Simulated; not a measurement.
# What PBE and RPA@PBE cost for C7H10CuNO2

C7H10CuNO2 has 21 atoms, and is taken here as neutral and with spin multiplicity 1. A run at the RPA@PBE/def2-SVP level (221 basis functions) took 7.0 s, on 4 threads of an Intel Xeon at 2.6 GHz, building on an earlier run. Every run below took under a minute.

Neighbour distances include: Cu–O 1.95 Å, Cu–C 1.78 Å, C–O 1.27 Å, C–N 1.18 to 1.41 Å. Single points, computed with an electronic-structure code. Settings: no search from other starts. Each run used 4 threads of an Intel Xeon at 2.6 GHz.

| Method | Basis | Energy (hartree) | Correlation energy (hartree) | HOMO–LUMO gap (eV) | Wall time | Notes |
| --- | --- | --- | --- | --- | --- | --- |
| PBE-D4 | def2-SVP (221 functions) | −2117.14532 | – | 3.01 | 3.0 s | started from an earlier run |
| r²SCAN-D4 | def2-TZVP (415 functions) | −2118.45551 | – | 3.28 | 10 s | started from an earlier run |
| HF | STO-3G (78 functions) | −2089.34889 | – | 7.86 | 1.4 s |  |
| PBE0-D4 | def2-SVP (221 functions) | −2117.16281 | – | 5.34 | 4.9 s | started from an earlier run |
| MP2 | def2-SVP (221 functions) | −2115.24179 | −1.80431 | – | 4.3 s | 19 frozen orbitals; started from an earlier run |
| RPA@PBE | def2-SVP (221 functions) | −2116.02871 | −2.72770 | – | 7.0 s | 19 frozen orbitals; started from an earlier run |

No ratio to PBE-D4/def2-SVP is drawn for the higher levels, because of different settings or a start from an earlier run.

The RPA@PBE/def2-SVP run was launched with `dft run in.yaml --threads 4 --pin off --events-out ev --progress --plain --max-ram 6963MiB`.

Each time is the wall time of a single run on a shared host, where other jobs can slow it. The program was a development build of December 2026, and later builds may differ in speed. The results hold for the settings shown, and need not be converged.
